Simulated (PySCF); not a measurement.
How long does PBE0 take for C6H12O?

C6H12O (SMILES CC(C)C(C)C=O) has 19 atoms, and is taken here as neutral and with spin multiplicity 1. An NMR calculation at the PBE0/def2-SVPD level (239 basis functions) needed 34 s in PySCF, on 1 thread of an Arm Neoverse V1. Every run below took under a minute.

Neighbour distances: C–O 1.20 Å, C–C 1.50 to 1.55 Å, C–H 1.09 to 1.11 Å. NMR calculations with field gradients, computed with PySCF 2.14.0 (with in-house routines). Settings: density fitting. Each one ran with 1 thread of an Arm Neoverse V1.

Method  Basis                      Mean C shielding (ppm)  Mean H shielding (ppm)  HOMO–LUMO gap (eV)  Wall time  Notes
OPBE    6-311G** (198 functions)   133.2                   29.93                   3.81                55 s       also a triplet excitation and fields on a grid
PBE0    def2-SVPD (239 functions)  137.3                   29.84                   6.45                34 s

No ratio is drawn from the two times, since the runs differ in settings.

Times are wall-clock times, each measured once on a host shared with other jobs, which makes it rough. The results hold for the settings shown, and need not be converged.
